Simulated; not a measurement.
The cost of calculations on CaZnF4

The system is a crystal of composition CaZnF4. A relaxation of cell and atoms at the r²SCAN+rVV10 level (6 atoms, 4×8×4 k mesh) took 3.5 min, on 2 threads of an Arm Neoverse V1. Every run below took under five minutes.

Starting cell: 6 atoms, space group P2/m, edges of 5.326, 3.344 and 5.770 Å, angles of 90°, 99.8° and 90°, 16.87 Å³ per atom. Relaxation of cell and atoms, run with an electronic-structure code. Settings: plane waves to 500 eV with PAW; a 4×8×4 k mesh; no spin polarisation. r²SCAN+rVV10 took 3.5 min on 2 threads of an Arm Neoverse V1. Result: relaxed volume 13.49 Å³/atom, gap 5.26 eV.

Starting cell: 6 atoms, space group P1, edges of 5.325, 3.323 and 5.900 Å, angles of 89.9°, 100.5° and 90.2°, 17.11 Å³ per atom. Relaxation of cell and atoms, computed with an electronic-structure code. Settings: plane waves to 420 eV with PAW; a 4×6×4 k mesh; no spin polarisation. PBEsol took 2.0 min on 2 threads of an Arm Neoverse V1. Result: relaxed volume 17.12 Å³/atom, gap 4.88 eV.

The r²SCAN+rVV10 run was launched with:
    dft run input.yaml --threads 2 --pin off --max-ram 2211MiB --backend cpu --events-out ev --progress --plain --runs-dir out

Each time is the wall time of a single run on a host shared with other jobs, which makes it rough. The program was a development build of December 2026, and later builds may differ in speed. Gaps are read on the k mesh, which can miss the band edges. Results belong to these settings; their convergence is not shown here.
